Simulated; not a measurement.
# C6H4: results and run times by method

C6H4 has 10 atoms, and is taken here with a charge of −1 and with spin multiplicity 2. A run at the B2PLYP/def2-TZVPD level (258 basis functions) needed 33 s, on 4 threads of an Arm Neoverse V1. Every run below took under a minute.

Neighbour distances: C–C 1.24 to 1.40 Å, C–H 1.08 to 1.09 Å. Single point, run with an electronic-structure code. Settings: def2-mTZVPP (134 functions); unrestricted. ωB97X took 24 s on 1 thread of an Arm Neoverse V2. Result: energy −230.90747 hartree.

Another geometry was used too. Neighbour distances: C–C 1.32 to 1.47 Å, C–H 0.94 to 1.18 Å. The geometry need not be a minimum. Single point with forces, computed with an electronic-structure code. Settings: def2-TZVPD (258 functions); unrestricted; density fitting. B2PLYP (6 frozen orbitals) took 33 s on 4 threads of an Arm Neoverse V1. Result: energy −230.73264 hartree.

The B2PLYP/def2-TZVPD run was launched with `dft run in.yaml --threads 4 --pin off --events-out ev --progress --plain --max-ram 10444MiB`.

Each time is the wall time of a single run on a shared host, where other jobs can slow it. The program was a development build of December 2026, and later builds may differ in speed. Unless noted, its times include a search for a lower state from other starts. The results hold for the settings shown, and need not be converged.
